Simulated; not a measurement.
# WGa31P32: results and run times by method

The system is a supercell of composition WGa31P32 with a charge of +1 per cell. A run at the HSE06 level (64 atoms, 1×1×1 shifted k mesh) took 29 s, on one NVIDIA GB200 GPU and 8 threads of an Arm Neoverse V2. Every run below took under a minute.

Cell: 64 atoms, edges of 10.877 Å, angles of 90°, 20.11 Å³ per atom. Single point with forces, populations and analysis of states, computed with an electronic-structure code. Settings: plane waves to 420 eV with PAW; a 1×1×1 shifted k mesh; no spin polarisation; symmetry off. HSE06 took 29 s on one NVIDIA GB200 GPU and 8 threads of an Arm Neoverse V2. Result: gap 0.80 eV, largest force 0.289 eV/Å.

Starting cell: 64 atoms, edges of 10.877 Å, angles of 90°, 20.11 Å³ per atom. Its atoms' positions may differ from those above. Relaxation of the atoms, run with an electronic-structure code. Further output: populations. Settings: plane waves to 420 eV with PAW; a 1×1×1 shifted k mesh; no spin polarisation; symmetry off. PBEsol took 4.5 s on one NVIDIA GB200 GPU and 8 threads of an Arm Neoverse V2. Result: no gap.

The HSE06 run was launched with `dft run in.yaml --threads 8 --pin off --max-ram 118750MiB --runs-dir r --events-out ev --progress --plain --backend cuda --devices 0, --max-vram 170GiB`.

Times are wall-clock times, each measured once on a shared host, where other jobs can slow it. Other jobs may have used the GPU too. The program was a development build of December 2026, and later builds may differ in speed. Gaps lie between the cell's highest filled and lowest empty level on the k mesh. The 1×1×1 mesh is coarse, and a denser one would cost more. The results hold for the settings shown, and need not be converged.
